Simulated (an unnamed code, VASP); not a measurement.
# Ge20H18: results and run times by method

The system is a wire of composition Ge20H18. A run at the HSE06 level (38 atoms, 1×1×4 k mesh) took 69 s in the unnamed code, on one NVIDIA GB300 GPU and 8 threads of an Arm Neoverse V2.

Cell: 38 atoms, edges of 21.800, 21.800 and 5.676 Å, angles of 90°. Single point with forces, populations and analysis of states, run with the unnamed code. Settings: plane waves to 420 eV with PAW; a 1×1×4 k mesh; no spin polarisation. HSE06 took 69 s on one NVIDIA GB300 GPU and 8 threads of an Arm Neoverse V2. Result: gap 3.60 eV, largest force 0.270 eV/Å.

The cell is the same as above. Single point with forces and stress, run with VASP 6.6.1. Settings: plane waves to 520 eV with PAW (Ge_d, H); a 1×1×6 k mesh; no spin polarisation; PBEsol. Result: gap 2.81 eV, largest force 0.047 eV/Å.

The HSE06 run was launched with `dft run in.yaml --threads 8 --pin off --max-ram 118750MiB --runs-dir r --events-out ev --progress --plain --backend cuda --devices 0,`.

Each time is the wall time of a single run on a host shared with other jobs, which makes it rough. Other jobs may have used the GPU too. The times of the unnamed code are those of a development build of December 2026. Gaps lie between the cell's highest filled and lowest empty level on the k mesh. Results belong to these settings; their convergence is not shown here.
